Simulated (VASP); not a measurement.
# Timings for SiO2: PBE and r²SCAN

The system is a periodic cell of composition SiO2. A run at the r²SCAN level (36 atoms, 3×3×3 k mesh) took 3.8 min in VASP, on one NVIDIA H100 GPU and 1 MPI rank on an AMD EPYC 7R13 (Zen 3). Every run below took under five minutes.

Cell: 36 atoms, space group R-3m, edges of 9.278 Å, angles of 94.2°, 21.99 Å³ per atom. Single points with forces, stress and field gradients, computed with VASP 6.6.1. Settings: plane waves to 520 eV with PAW (O, Si); a 3×3×3 k mesh; no spin polarisation. Each run used one NVIDIA H100 GPU and 1 MPI rank on an AMD EPYC 7R13 (Zen 3).
- PBE: 80 s; gap 5.84 eV, pressure 3.0 GPa, largest force 0.319 eV/Å
- r²SCAN: 3.8 min; gap 6.57 eV, pressure 0.2 GPa, largest force 0.011 eV/Å

No cost ratio is given, because of a GPU on a shared host. From PBE to r²SCAN the gap goes from 5.84 to 6.57 eV. The time of r²SCAN includes a first step with PBE, which took 78 s.

Each step of the r²SCAN run was launched with `mpirun -np 1 vasp_std > vasp.out`.

Times are wall-clock times, each measured once on a shared host, where other jobs can slow it. Other jobs may have used the GPU too. Gaps are read on the k mesh, which can miss the band edges. Results belong to these settings; their convergence is not shown here.
